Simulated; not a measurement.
# How long does r²SCAN take for TiNH5O3?

TiNH5O3 has 10 atoms, and is taken here as neutral and with spin multiplicity 3, which need not be its ground state. A run at the r²SCAN-D4/def2-SVP level (112 basis functions) took 3.0 s, on 2 threads of an Intel Xeon 6975P-C (Granite Rapids). Every run below took under ten seconds.

Neighbour distances include: Ti–O 1.74 to 1.88 Å, Ti–N 2.01 Å, Ti–H 2.30 Å, O–H 0.96 to 0.97 Å. Single points, run with an electronic-structure code. Settings: unrestricted. Each run used 2 threads of an Intel Xeon 6975P-C (Granite Rapids).

| Method | Basis | Energy (hartree) | Wall time | Notes |
| --- | --- | --- | --- | --- |
| r²SCAN-D4 | def2-SVP (112 functions) | −1132.47211 | 3.0 s | no search from other starts |
| HF | STO-3G (43 functions) | −1118.06796 | 0.30 s |  |

No cost ratio is given, since the runs differ in settings.

The r²SCAN-D4/def2-SVP run was launched with `dft run input.yaml --threads 2 --pin off --max-ram 5220MiB --events-out events.jsonl --progress --plain --runs-dir runs`.

Each time is the wall time of a single run on a host shared with other jobs, which makes it rough. The program was a development build of December 2026, and later builds may differ in speed. Unless noted, its times include a search for a lower state from other starts. Results belong to these settings; their convergence is not shown here.
